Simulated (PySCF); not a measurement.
# C2H6FNOSi at 4 levels of theory: results, times and hardware

C2H6FNOSi (SMILES C=C[Si](N)(O)F) has 12 atoms, and is taken here as neutral and with spin multiplicity 1. A run at the MP2/6-311+G** level (176 basis functions) finished in 3.9 min in PySCF, on 1 thread of an Intel Xeon at 2.5 GHz (Skylake/Cascade Lake). Every run below took under five minutes.

Neighbour distances include: Si–F 1.60 Å, Si–O 1.64 Å, Si–N 1.70 Å, Si–C 1.85 Å. Single points with forces, computed with PySCF 2.14.0. Each run used 1 thread of an Intel Xeon at 2.5 GHz (Skylake/Cascade Lake).
- HF (def2-SVP, 118 functions): 43 s; energy −596.71935 hartree, HOMO–LUMO gap 14.17 eV, dipole 3.42 D
- B3LYP (6-31G*, 106 functions; Cartesian functions): 78 s; energy −599.25187 hartree, HOMO–LUMO gap 7.01 eV, dipole 3.03 D
- PBE0 (def2-SVP, 118 functions): 2.5 min; energy −598.47559 hartree, HOMO–LUMO gap 7.39 eV, dipole 3.05 D
- MP2 (6-311+G**, 176 functions; 10 frozen orbitals): 3.9 min; energy −598.11940 hartree, correlation energy −0.96660 hartree

At the same numerical settings on the same kind of machine, PBE0/def2-SVP took about 3.5 times as long as HF/def2-SVP. No ratio to HF/def2-SVP is drawn for B3LYP/6-31G* or MP2/6-311+G**, since the runs differ in settings.

The MP2/6-311+G** run was launched with `OMP_NUM_THREADS=1 python job.py`.

Times are wall-clock times, each measured once on a shared host, where other jobs can slow it. The results hold for the settings shown, and need not be converged.
